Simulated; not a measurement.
# CH7AlSi2: results and run times by method

CH7AlSi2 (SMILES [CH2]1[AlH][SiH2][SiH2]1) has 11 atoms, and is taken here as neutral and with spin multiplicity 1. A run at the r²SCAN-D4/def2-SVP level (103 basis functions) took 1.6 s, on 2 threads of an Intel Xeon 6975P-C (Granite Rapids).

Neighbour distances include: Si–Si 2.37 Å, Al–Si 2.43 Å, Si–C 1.94 Å, Al–C 2.01 Å. Single points, run with an electronic-structure code. Each one ran with 2 threads of an Intel Xeon 6975P-C (Granite Rapids).

| Method | Basis | Energy (hartree) | HOMO–LUMO gap (eV) | Wall time | Notes |
| --- | --- | --- | --- | --- | --- |
| r²SCAN-D4 | def2-SVP (103 functions) | −863.30890 | 3.31 | 1.6 s | no search from other starts |
| HF | STO-3G (39 functions) | −851.69275 | – | 0.16 s |  |

No cost ratio is given, since the runs differ in settings.

The r²SCAN-D4/def2-SVP run was launched with `dft run input.yaml --threads 2 --pin off --max-ram 4350MiB --events-out events.jsonl --progress --plain --runs-dir runs`.

Times are wall-clock times, each measured once on a host shared with other jobs, which makes it rough. The program was a development build of December 2026, and later builds may differ in speed. Unless noted, its times include a search for a lower state from other starts. Results belong to these settings; their convergence is not shown here.
